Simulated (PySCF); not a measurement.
# The cost of calculations on C5H3F5O

C5H3F5O (SMILES FC=C(F)C=COC(F)(F)F) has 14 atoms, and is taken here as neutral and with spin multiplicity 1. An NMR calculation at the PBE0/pcSseg-1 level (202 basis functions) needed 1.7 min in PySCF, on 1 thread of an Intel Xeon at 2.5 GHz. Every run below took under five minutes.

Neighbour distances: C–F 1.31 to 1.33 Å, C–O 1.35 to 1.37 Å, C–C 1.34 to 1.45 Å, C–H 1.09 Å. TDDFT calculation with polarisability, run with PySCF 2.14.0 (with in-house routines). Settings: def2-SVPD (262 functions); density fitting; continuum solvent, tetrahydrofuran. ωB97X-D (6 singlets) took 2.8 min on 1 thread of an Intel Xeon at 2.5 GHz. Result: lowest singlet excitation 5.62 eV, HOMO–LUMO gap 9.30 eV.

The geometry is the same as above. NMR calculation, computed with PySCF 2.14.0 (with in-house routines). Settings: pcSseg-1 (202 functions); density fitting; continuum solvent, tetrahydrofuran. PBE0 took 1.7 min on 1 thread of an Intel Xeon at 2.5 GHz. Result: mean C shielding 49.7 ppm, mean H shielding 24.82 ppm, HOMO–LUMO gap 5.76 eV.

Each time is the wall time of a single run on a host shared with other jobs, which makes it rough. The results hold for the settings shown, and need not be converged.
